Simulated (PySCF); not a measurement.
# Timings for C6H12O: KT3, PBE0 and more

C6H12O (SMILES COC1CCCC1) has 19 atoms, and is taken here as neutral and with spin multiplicity 1. An NMR calculation at the PBE0/pcSseg-2 level (420 basis functions) took 34 s in PySCF, on 2 threads of an AMD EPYC 9R45 (Zen 5). Every run below took under a minute.

Neighbour distances: C–O 1.40 to 1.41 Å, C–C 1.52 to 1.54 Å, C–H 1.09 to 1.10 Å. NMR calculations, run with PySCF 2.14.0 (with in-house routines). Settings: pcSseg-2 (420 functions); density fitting. Each one ran with 2 threads of an AMD EPYC 9R45 (Zen 5).
- KT3: 44 s; mean C shielding 135.5 ppm, mean H shielding 29.32 ppm, HOMO–LUMO gap 5.59 eV
- B97-2: 30 s; mean C shielding 137.9 ppm, mean H shielding 29.40 ppm, HOMO–LUMO gap 7.58 eV
- PBE0 (also field gradients): 34 s; mean C shielding 138.5 ppm, mean H shielding 29.28 ppm, HOMO–LUMO gap 7.81 eV
- ωB97X-D: 41 s; mean C shielding 138.8 ppm, mean H shielding 29.42 ppm, HOMO–LUMO gap 11.40 eV

On like hardware and at like settings, ωB97X-D took about as long as KT3. No ratio to KT3 is drawn for PBE0, since the runs differ in settings.

Each time is the wall time of a single run on a host shared with other jobs, which makes it rough. Results belong to these settings; their convergence is not shown here.
